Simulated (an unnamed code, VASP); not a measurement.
# Mg33S32 at 2 levels of theory: results, times and hardware

The system is a supercell of composition Mg33S32 with a charge of −1 per cell. A run at the HSE06 level (65 atoms, 1×1×1 shifted k mesh) needed 27 s in the unnamed code, on one NVIDIA GB200 GPU and 8 threads of an Arm Neoverse V2.

Cell: 65 atoms, edges of 10.364 Å, angles of 90°, 17.13 Å³ per atom. Single point with forces, populations and analysis of states, computed with the unnamed code. Settings: plane waves to 420 eV with PAW; a 1×1×1 shifted k mesh; spin-polarised; symmetry off. HSE06 took 27 s on one NVIDIA GB200 GPU and 8 threads of an Arm Neoverse V2. Result: largest force 0.179 eV/Å.

At one k point in this cell, the results of HSE06 may be off.

Starting cell: 65 atoms, edges of 10.364 Å, angles of 90°, 17.13 Å³ per atom. Its atoms' positions may differ from those above. Relaxation of the atoms, run with VASP 6.6.1. Further output: populations. Settings: plane waves to 450 eV with PAW (Mg, S); a 1×1×1 shifted k mesh; spin-polarised; symmetry off; total moment held; PBEsol. Result: net moment 1.00 μB.

The HSE06 run was launched with `dft run in.yaml --threads 8 --pin off --max-ram 118750MiB --runs-dir r --events-out ev --progress --plain --backend cuda --devices 0, --max-vram 170GiB`.

Times are wall-clock times, each measured once on a host shared with other jobs, which makes it rough. Other jobs may have used the GPU too. The times of the unnamed code are those of a development build of December 2026. With spin, its times can include a search for a lower state. The results hold for the settings shown, and need not be converged.
